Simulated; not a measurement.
How long does CCSD(T) take for C6H9In?

C6H9In (SMILES C=[CH][In]([CH]=C)[CH]=C) has 16 atoms, and is taken here as neutral and with spin multiplicity 1. A run at the CCSD(T)/def2-TZVPP level (362 basis functions) took 23 s, on one NVIDIA H100 GPU and 2 threads of an AMD EPYC 7R13 (Zen 3). Every run below took under a minute.

Neighbour distances: In–C 2.14 Å, C–C 1.33 Å, C–H 1.09 Å. Single points, run with an electronic-structure code. Settings: core potential. Hardware for each run: one NVIDIA H100 GPU and 2 threads of an AMD EPYC 7R13 (Zen 3).

Method      Basis                       Energy (hartree)  Correlation energy (hartree)  HOMO–LUMO gap (eV)  Wall time  Notes
LDA         def2-TZVPP (362 functions)  −421.63450        –                             3.55                5.5 s
PBEsol      def2-TZVPP (362 functions)  −422.59211        –                             –                   6.5 s
B97M-V      def2-TZVPP (362 functions)  −424.17595        –                             4.08                6.0 s
r²SCAN-D4   def2-TZVPP (362 functions)  −424.09274        –                             4.08                7.0 s      also forces
HSE06-D4    def2-TZVPP (362 functions)  −423.86662        –                             4.94                4.7 s
PBE0-D4     def2-TZVPP (362 functions)  −423.88281        –                             5.70                7.5 s
r²SCANh-D4  def2-TZVPP (362 functions)  −424.06861        –                             4.83                6.0 s
B2PLYP      def2-TZVPP (362 functions)  −423.73887        –                             –                   6.5 s      10 frozen orbitals
MP2         def2-QZVPP (694 functions)  −423.16112        −1.50574                      –                   11 s       10 frozen orbitals
RPA@PBE     def2-TZVPP (362 functions)  −423.58141        −2.01363                      –                   9.5 s      10 frozen orbitals
CCSD(T)     def2-TZVPP (362 functions)  −423.00573        −1.36187                      –                   23 s       10 frozen orbitals

No ratio to LDA/def2-TZVPP is drawn for the higher levels, because of different settings or a GPU on a shared host.

The CCSD(T)/def2-TZVPP run was launched with:
    dft run in.yaml --threads 2 --pin off --events-out ev --progress --plain --max-ram 32768MiB --backend cuda --devices 0, --max-vram 18GiB

Times are wall-clock times, each measured once on a shared host, where other jobs can slow it. Other jobs may have used the GPU too. The program was a development build of December 2026, and later builds may differ in speed. Unless noted, its times include a search for a lower state from other starts. Results belong to these settings; their convergence is not shown here.
